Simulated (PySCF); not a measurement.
# CHBrF at 11 levels of theory: results, times and hardware

CHBrF (SMILES F[CH-]Br) has 4 atoms, and is taken here with a charge of −1 and with spin multiplicity 3, which need not be its ground state. A run at the CCSDT/STO-3G level (29 basis functions) took 4.2 s in PySCF, on 1 thread of an Arm Neoverse V1. Every run below took under a minute.

Neighbour distances: C–Br 2.06 Å, C–F 1.43 Å, C–H 1.13 Å. Single points, run with PySCF 2.14.0. Settings: STO-3G (29 functions); unrestricted. Each one ran with 1 thread of an Arm Neoverse V1.

| Method | Energy (hartree) | Correlation energy (hartree) | Wall time | Notes |
| --- | --- | --- | --- | --- |
| PBE | −2681.70195 | – | 6.3 s |  |
| SVWN5 | −2677.50286 | – | 3.6 s |  |
| r²SCAN | −2682.34612 | – | 10 s |  |
| B3LYP | −2682.27436 | – | 6.9 s |  |
| M06-2X | −2682.32417 | – | 11 s |  |
| PBE0 | −2681.95556 | – | 6.6 s |  |
| B2PLYP | −2681.78441 | – | 7.2 s | 11 frozen orbitals |
| MP2 | −2680.39995 | −0.04453 | 0.97 s | 11 frozen orbitals |
| CISD | −2680.41803 | −0.06262 | 0.97 s | 11 frozen orbitals |
| CCSD(T) | −2680.42017 | −0.06476 | 1.2 s | 11 frozen orbitals |
| CCSDT | −2680.42080 | −0.06538 | 4.2 s | 11 frozen orbitals |

On like hardware and at like settings, PBE0 took about as long as PBE, B2PLYP about 1.1 times as long and CCSDT about 0.67 times as long. A ratio under one can come from fewer iterations or a quieter host. No ratio to PBE is drawn for MP2, CISD or CCSD(T), because of a very short run. The highest filled level lies above zero in at least one run, where the extra charge is then held only by the finite basis. CCSDT lies 0.63 millihartree below CCSD(T).

The CCSDT run was launched with `OMP_NUM_THREADS=1 python job.py`.

Times are wall-clock times, each measured once on a shared host, where other jobs can slow it. Results belong to these settings; their convergence is not shown here.
